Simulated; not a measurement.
What MP2 and CCSD(T) cost for C2H3AlF2Zn

C2H3AlF2Zn has 9 atoms, and is taken here as neutral and with spin multiplicity 1. A run at the CCSD(T)/def2-SVP level (120 basis functions) finished in 35 s, on 2 threads of an Arm Neoverse V1.

Neighbour distances include: Zn–Al 2.64 Å, Zn–F 2.12 Å, Zn–C 2.34 Å, Al–F 1.76 Å. Single points, run with an electronic-structure code. Each one ran with 2 threads of an Arm Neoverse V1.

Method   Basis                       Energy (hartree)  Correlation energy (hartree)  Wall time  Notes
MP2      def2-TZVPP (272 functions)  −2298.04288       −1.72557                      13 s       14 frozen orbitals
CCSD(T)  def2-SVP (120 functions)    −2296.74953       −1.09825                      35 s       14 frozen orbitals

No ratio is drawn from the two times, since the runs differ in settings.

The CCSD(T)/def2-SVP run was launched with:
    dft run input.yaml --threads 2 --pin off --max-ram 4350MiB --events-out events.jsonl --progress --plain --runs-dir runs

Times are wall-clock times, each measured once on a shared host, where other jobs can slow it. The times of the program are those of a development build of December 2026. Unless noted, its times include a search for a lower state from other starts. The results hold for the settings shown, and need not be converged.
